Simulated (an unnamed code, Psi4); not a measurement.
Timings for CH6SeSn: CCSD(T) and more

CH6SeSn (SMILES C[Se][SnH3]) has 9 atoms, and is taken here as neutral and with spin multiplicity 1. A run at the CCSD(T)/def2-TZVPP level (213 basis functions) finished in 2.1 min in the unnamed code, on 4 threads of an Arm Neoverse V1.

Neighbour distances: Sn–Se 2.52 Å, C–Se 1.96 Å, Sn–H 1.70 to 1.71 Å, C–H 1.09 Å. Single points, run with the unnamed code. Settings: core potential. Each one ran with 4 threads of an Arm Neoverse V1.

Method        Basis                       Energy (hartree)  Correlation energy (hartree)  HOMO–LUMO gap (eV)  Dipole (D)  Wall time  Notes
BLYP-D4       def2-TZVPP (213 functions)  −2657.54720       –                             3.81                –           1.9 s
revPBE-D4     def2-TZVPP (213 functions)  −2657.43837       –                             3.95                –           1.8 s
B97M-V        def2-TZVPP (213 functions)  −2657.15438       –                             4.51                –           8.5 s
r²SCAN-D4     def2-TZVPP (213 functions)  −2657.62956       –                             4.42                1.41        4.5 s      also forces
CAM-B3LYP-D4  def2-TZVPP (213 functions)  −2657.67211       –                             7.97                –           3.1 s
HSE06-D4      def2-TZVPP (213 functions)  −2657.25877       –                             5.07                –           3.0 s
PBE0-D4       def2-TZVPP (213 functions)  −2657.26087       –                             5.83                –           2.6 s
B2PLYP        def2-TZVPP (213 functions)  −2656.95222       –                             –                   –           4.8 s      14 frozen orbitals
MP2           def2-QZVPP (408 functions)  −2655.94417       −1.31750                      –                   –           17 s       14 frozen orbitals
RPA@PBE       def2-TZVPP (213 functions)  −2655.75824       −1.23356                      –                   –           4.7 s      14 frozen orbitals
CCSD(T)       def2-TZVPP (213 functions)  −2655.41925       −0.84396                      –                   –           2.1 min    14 frozen orbitals

With matching settings and hardware, B2PLYP/def2-TZVPP took about 2.5 times as long as BLYP-D4/def2-TZVPP, RPA@PBE/def2-TZVPP about 2.5 times and CCSD(T)/def2-TZVPP about 65 times. No ratio to BLYP-D4/def2-TZVPP is drawn for r²SCAN-D4/def2-TZVPP or MP2/def2-QZVPP, since the runs differ in settings.

Neighbour distances: Sn–Se 2.52 Å, C–Se 1.96 Å, Sn–H 1.70 to 1.71 Å, C–H 1.09 Å. Single points, computed with Psi4 1.11. Settings: density fitting; core potential. Hardware for each run: 2 threads of an Intel Xeon Platinum 8259CL (Cascade Lake).

Method     Basis                       Energy (hartree)  Correlation energy (hartree)  HOMO–LUMO gap (eV)  Dipole (D)  Notes
PBE-D4     def2-TZVPP (213 functions)  −2657.16189       –                             3.90                1.30
r²SCAN-D4  def2-TZVPP (213 functions)  −2657.62935       –                             4.43                1.42
B3LYP-D4   def2-TZVPP (213 functions)  −2657.71445       –                             5.34                1.32
MP2        def2-QZVPP (408 functions)  −2655.94371       −1.31716                      –                   –           14 frozen orbitals; density fitting for correlation
CCSD(T)    def2-TZVPP (213 functions)  −2655.41957       −0.84439                      –                   –           14 frozen orbitals; density fitting for correlation

No ratio to PBE-D4/def2-TZVPP is drawn for the higher levels, since the runs differ in settings.

The CCSD(T)/def2-TZVPP (unnamed code) run was launched with:
    dft run in.yaml --threads 4 --pin off --events-out ev --progress --plain --max-ram 10444MiB

Times are wall-clock times, each measured once on a host shared with other jobs, which makes it rough. The unnamed code was a development build of December 2026, and later builds may differ in speed. Unless noted, its times include a search for a lower state from other starts. Results belong to these settings; their convergence is not shown here.
